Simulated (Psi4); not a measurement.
# The cost of calculations on BH2SeCl

BH2SeCl (SMILES ClB[SeH]) has 5 atoms, and is taken here as neutral and with spin multiplicity 3, which need not be its ground state. A run at the HSE06/def2-SVPD level (104 basis functions) needed 42 s in Psi4, on 1 thread of an Intel Xeon 6975P-C (Granite Rapids). Every run below took under a minute.

Neighbour distances: B–Se 1.92 Å, B–Cl 1.74 Å, Se–H 1.47 Å, B–H 1.19 Å. Single points, run with Psi4 1.11. Settings: unrestricted. Each one ran with 1 thread of an Intel Xeon 6975P-C (Granite Rapids).

| Method | Basis | Energy (hartree) | Dipole (D) | Wall time | Notes |
| --- | --- | --- | --- | --- | --- |
| HF | 3-21G (48 functions) | −2871.31080 | 3.86 | 2.2 s |  |
| B3LYP | 6-31G* (73 functions) | −2887.43147 | 4.20 | 13 s | Cartesian functions; also forces |
| HSE06 | def2-SVPD (104 functions) | −2886.78771 | 4.28 | 42 s | also forces |

No ratio to HF/3-21G is drawn for B3LYP/6-31G* or HSE06/def2-SVPD, since the runs differ in settings.

The HSE06/def2-SVPD run was launched with `python run.py`.

Each time is the wall time of a single run on a host shared with other jobs, which makes it rough. The results hold for the settings shown, and need not be converged.
